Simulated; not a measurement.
The cost of calculations on TiNbO4

The system is a crystal of composition TiNbO4. A run at the r²SCAN level (6 atoms, 12×12×12 k mesh) needed 36 s, on 1 thread of an Intel Xeon Platinum 8581C (Emerald Rapids).

Cell: 6 atoms, space group I-4m2, edges of 5.674 Å, angles of 139.3°, 139.3° and 58.9°, 12.83 Å³ per atom. Single points with forces and stress, run with an electronic-structure code. Settings: a 12×12×12 k mesh; no spin polarisation. Each run used 1 thread of an Intel Xeon Platinum 8581C (Emerald Rapids).

Method  Basis        Gap (eV)  Pressure (GPa)  Largest force (eV/Å)  Wall time  Notes
PBE+U   PAW, 420 eV  none      −2.8            0.456                 29 s       U = 4 eV on Ti
r²SCAN  PAW, 500 eV  none      −8.5            0.329                 36 s

No cost ratio is given, since the runs differ in settings.

The r²SCAN run was launched with:
    dft run input.yaml --threads 1 --pin off --max-ram 2560MiB --backend cpu --events-out ev --progress --plain --runs-dir out

Times are wall-clock times, each measured once on a host shared with other jobs, which makes it rough. The times of the program are those of a development build of December 2026. The results hold for the settings shown, and need not be converged.
